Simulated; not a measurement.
MgZn15O16 at 4 levels of theory: results, times and hardware

The system is a supercell of composition MgZn15O16. A run at the HSE06 level (32 atoms, 1×1×1 shifted k mesh) finished in 35 s, on 8 threads of an Intel Xeon Platinum 8375C (Ice Lake), building on an earlier run. Every run below took under a minute.

Cell: 32 atoms, edges of 6.560, 6.560 and 10.588 Å, angles of 90°, 90° and 120°, 12.33 Å³ per atom. Single points with forces, computed with an electronic-structure code. Settings: a 1×1×1 shifted k mesh; no spin polarisation. Hardware for each run: 8 threads of an Intel Xeon Platinum 8375C (Ice Lake).

Method  Basis                         Gap (eV)  Largest force (eV/Å)  Wall time  Notes
LDA     PAW (an earlier set), 420 eV  3.34      0.235                 4.6 s
PBE     PAW (an earlier set), 550 eV  3.42      0.015                 4.9 s
r²SCAN  PAW (an earlier set), 500 eV  3.87      0.103                 6.8 s
HSE06   PAW (an earlier set), 420 eV  5.22      0.045                 35 s       started from an earlier run; also populations and analysis of states

No ratio to PBE is drawn for r²SCAN or HSE06, since the runs differ in settings. From LDA to HSE06 the gap goes from 3.34 to 5.22 eV. At one k point in this cell, the results of HSE06 may be off.

The HSE06 run was launched with:
    dft run input.yaml --threads 8 --pin off --max-ram 19783MiB --backend cpu --events-out ev --progress --plain --runs-dir out

Each time is the wall time of a single run on a host shared with other jobs, which makes it rough. The times of the program are those of a development build of December 2026. Gaps lie between the cell's highest filled and lowest empty level on the k mesh. The 1×1×1 mesh is coarse, and a denser one would cost more. The results hold for the settings shown, and need not be converged.
